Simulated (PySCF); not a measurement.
# CH10AsBOSi at 2 levels of theory: results, times and hardware

CH10AsBOSi has 15 atoms, and is taken here as neutral and with spin multiplicity 1. A TDDFT calculation at the PBE0/def2-SVPD level (205 basis functions) finished in 27 s in PySCF, on 1 thread of an AMD EPYC 7R13 (Zen 3). Every run below took under a minute.

Neighbour distances include: Si–O 1.62 Å, Si–C 1.90 Å, B–O 1.31 Å, As–H 1.49 to 1.51 Å. No bond of normal length joins CH7BOSi and AsH3, which come within 3.06 Å. TDDFT calculations with polarisability, run with PySCF 2.14.0 (with in-house routines). Settings: def2-SVPD (205 functions); density fitting. Each one ran with 1 thread of an AMD EPYC 7R13 (Zen 3).

| Method | Lowest singlet excitation (eV) | HOMO–LUMO gap (eV) | Wall time | Notes |
| --- | --- | --- | --- | --- |
| PW91 | 5.04 | 4.91 | 26 s | 1 singlet and 2 triplets; Tamm–Dancoff |
| PBE0 | 5.57 | 7.29 | 27 s | 6 singlets and 2 triplets; also fields on a grid |

No ratio is drawn from the two times, since the runs differ in settings.

Each time is the wall time of a single run on a shared host, where other jobs can slow it. The results hold for the settings shown, and need not be converged.
